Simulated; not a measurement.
# What MP2 and CCSD(T) cost for SnSiF6

SnSiF6 has 8 atoms, and is taken here as neutral and with spin multiplicity 3, which need not be its ground state. A run at the CCSD(T)/def2-SVP level (128 basis functions) took 4.5 min, on 2 threads of an Arm Neoverse V2. Every run below took under five minutes.

Neighbour distances: Sn–F 1.93 to 2.35 Å, Si–F 1.62 to 2.00 Å. Single points, run with an electronic-structure code. Settings: unrestricted; core potential. Each one ran with 2 threads of an Arm Neoverse V2.

| Method | Basis | Energy (hartree) | Correlation energy (hartree) | Wall time | Notes |
| --- | --- | --- | --- | --- | --- |
| MP2 | def2-TZVPP (278 functions) | −1101.32419 | −1.90270 | 25 s | 15 frozen orbitals |
| CCSD(T) | def2-SVP (128 functions) | −1099.84895 | −1.32535 | 4.5 min | 15 frozen orbitals |

No cost ratio is given, since the runs differ in settings.

The CCSD(T)/def2-SVP run was launched with `dft run input.yaml --threads 2 --pin off --max-ram 6090MiB --events-out events.jsonl --progress --plain --runs-dir runs`.

Times are wall-clock times, each measured once on a shared host, where other jobs can slow it. The program was a development build of December 2026, and later builds may differ in speed. Unless noted, its times include a search for a lower state from other starts. The results hold for the settings shown, and need not be converged.
